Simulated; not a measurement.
# C3H9BO2Si at 2 levels of theory: results, times and hardware

C3H9BO2Si (SMILES [SiH3]CC1COBO1) has 16 atoms, and is taken here as neutral and with spin multiplicity 1. A run at the r²SCAN-D4/def2-SVP level (147 basis functions) needed 2.1 s, on 4 threads of an Arm Neoverse V1. Every run below took under ten seconds.

Neighbour distances include: Si–C 1.91 Å, C–O 1.41 to 1.42 Å, B–O 1.35 to 1.36 Å, C–C 1.52 to 1.55 Å. Single points, computed with an electronic-structure code. Each run used 4 threads of an Arm Neoverse V1.

| Method | Basis | Energy (hartree) | Wall time | Notes |
| --- | --- | --- | --- | --- |
| r²SCAN-D4 | def2-SVP (147 functions) | −584.10109 | 2.1 s | no search from other starts |
| HF | STO-3G (48 functions) | −575.26912 | 0.20 s |  |

No ratio is drawn from the two times, since the runs differ in settings.

The r²SCAN-D4/def2-SVP run was launched with `dft run input.yaml --threads 4 --pin off --max-ram 7830MiB --events-out events.jsonl --progress --plain --runs-dir runs`.

Each time is the wall time of a single run on a host shared with other jobs, which makes it rough. The times of the program are those of a development build of December 2026. Unless noted, its times include a search for a lower state from other starts. Results belong to these settings; their convergence is not shown here.
